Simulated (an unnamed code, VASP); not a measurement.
# How long does r²SCAN take for Sr2Pt2Al?

The system is a crystal of composition Sr2Pt2Al. A run at the r²SCAN level (10 atoms, 6×6×6 k mesh) needed 6.3 min in the unnamed code, on 1 thread of an Arm Neoverse V2, building on an earlier run.

Cell: 10 atoms, space group Fdd2, edges of 6.128, 6.128 and 8.506 Å, angles of 79.5°, 79.5° and 119.7°, 25.86 Å³ per atom. Single point with forces, stress and fields on a grid, computed with VASP 6.6.1. Settings: plane waves to 500 eV with PAW (Al, Pt, Sr_sv); a 6×6×6 k mesh; no spin polarisation; PBE. Result: no gap, pressure −3.4 GPa, largest force 0.327 eV/Å.

Another cell: 10 atoms, space group Fdd2, edges of 6.088, 6.088 and 8.450 Å, angles of 79.5°, 79.5° and 119.7°, 25.35 Å³ per atom. Single point with forces, stress, bands on a path, DOS, Bader charges, populations and fields on a grid, computed with the unnamed code. Settings: plane waves to 500 eV with PAW; a 6×6×6 k mesh; no spin polarisation; started from an earlier run. r²SCAN took 6.3 min on 1 thread of an Arm Neoverse V2. Result: no gap, pressure −3.8 GPa, largest force 0.406 eV/Å.

The r²SCAN run was launched with `dft run input.yaml --threads 1 --pin off --max-ram 2560MiB --backend cpu --events-out ev --progress --plain --runs-dir out`.

Each time is the wall time of a single run on a host shared with other jobs, which makes it rough. The unnamed code was a development build of December 2026, and later builds may differ in speed. The results hold for the settings shown, and need not be converged.
